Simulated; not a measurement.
# Timings for LiSi11HO24: PBE, HSE06 and more

The system is a supercell of composition LiSi11HO24. A run at the HSE06 level (37 atoms, 1×1×1 shifted k mesh) finished in 23 s, on 8 threads of an AMD EPYC 9R45 (Zen 5), building on an earlier run.

Cell: 37 atoms, edges of 7.454, 7.454 and 10.042 Å, angles of 70.3°, 70.3° and 71.4°, 13.00 Å³ per atom. Single points with forces, computed with an electronic-structure code. Settings: a 1×1×1 shifted k mesh; no spin polarisation. Each run used 8 threads of an AMD EPYC 9R45 (Zen 5).

| Method | Basis | Gap (eV) | Largest force (eV/Å) | Wall time | Notes |
| --- | --- | --- | --- | --- | --- |
| LDA | PAW (an earlier set), 420 eV | 0.12 | 0.611 | 1.8 s |  |
| PBE | PAW (an earlier set), 550 eV | 0.12 | 0.028 | 2.5 s |  |
| r²SCAN | PAW (an earlier set), 500 eV | 0.13 | 0.427 | 3.5 s |  |
| HSE06 | PAW (an earlier set), 420 eV | 0.69 | 0.633 | 23 s | started from an earlier run; also populations and analysis of states |

No ratio to PBE is drawn for r²SCAN or HSE06, since the runs differ in settings. The gap is 0.57 eV wider with HSE06 than with LDA. At one k point in this cell, the results of HSE06 may be off.

The HSE06 run was launched with `dft run input.yaml --threads 8 --pin off --max-ram 19783MiB --backend cpu --events-out ev --progress --plain --runs-dir out`.

Times are wall-clock times, each measured once on a host shared with other jobs, which makes it rough. The program was a development build of December 2026, and later builds may differ in speed. Gaps lie between the cell's highest filled and lowest empty level on the k mesh. The 1×1×1 mesh is coarse, and a denser one would cost more. The results hold for the settings shown, and need not be converged.
